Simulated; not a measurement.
# C2H10B2O2: results and run times by method

C2H10B2O2 (SMILES [BH3-][OH+][B-](=[OH+])CC) has 16 atoms, and is taken here as neutral and with spin multiplicity 1. A run at the r²SCAN-D4/def2-SVP level (134 basis functions) finished in 2.2 s, on 2 threads of an Arm Neoverse V2.

Neighbour distances include: B–O 1.35 to 1.66 Å, C–C 1.54 Å, B–C 1.59 Å, O–H 0.96 Å. Single points, computed with an electronic-structure code. Each one ran with 2 threads of an Arm Neoverse V2.

| Method | Basis | Energy (hartree) | HOMO–LUMO gap (eV) | Wall time | Notes |
| --- | --- | --- | --- | --- | --- |
| r²SCAN-D4 | def2-SVP (134 functions) | −282.08360 | 6.64 | 2.2 s | no search from other starts |
| HF | STO-3G (40 functions) | −277.18302 | – | 0.18 s |  |

No ratio is drawn from the two times, since the runs differ in settings.

The r²SCAN-D4/def2-SVP run was launched with `dft run input.yaml --threads 2 --pin off --max-ram 6090MiB --events-out events.jsonl --progress --plain --runs-dir runs`.

Times are wall-clock times, each measured once on a shared host, where other jobs can slow it. The times of the program are those of a development build of December 2026. Unless noted, its times include a search for a lower state from other starts. The results hold for the settings shown, and need not be converged.
